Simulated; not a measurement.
# C5H5FN2: results and run times by method

C5H5FN2 (SMILES Cc1cc(F)ncn1) has 13 atoms, and is taken here as neutral and with spin multiplicity 1. A run at the CCSD(T)/def2-SVP level (137 basis functions) needed 51 s, on 2 threads of an Arm Neoverse V2. Every run below took under a minute.

Neighbour distances: C–F 1.34 Å, C–N 1.32 to 1.35 Å, C–C 1.40 to 1.50 Å, C–H 1.10 to 1.11 Å. Single points, run with an electronic-structure code. Hardware for each run: 2 threads of an Arm Neoverse V2.

| Method | Basis | Energy (hartree) | Correlation energy (hartree) | Wall time | Notes |
| --- | --- | --- | --- | --- | --- |
| MP2 | def2-TZVPP (318 functions) | −402.17102 | −1.42580 | 15 s | 8 frozen orbitals |
| CCSD(T) | def2-SVP (137 functions) | −401.51707 | −1.23488 | 51 s | 8 frozen orbitals |

No cost ratio is given, since the runs differ in settings.

Another geometry was used too. Neighbour distances: C–F 1.33 Å, C–N 1.32 to 1.33 Å, C–C 1.38 to 1.49 Å, C–H 1.08 to 1.09 Å. Single point, computed with an electronic-structure code. Settings: def2-SVP (137 functions); no search from other starts. r²SCAN-D4 took 2.7 s on 2 threads of an Arm Neoverse V2. Result: energy −402.37841 hartree, HOMO–LUMO gap 4.48 eV.

The CCSD(T)/def2-SVP run was launched with `dft run input.yaml --threads 2 --pin off --max-ram 5220MiB --events-out events.jsonl --progress --plain --runs-dir runs`.

Times are wall-clock times, each measured once on a shared host, where other jobs can slow it. The times of the program are those of a development build of December 2026. Unless noted, its times include a search for a lower state from other starts. The results hold for the settings shown, and need not be converged.
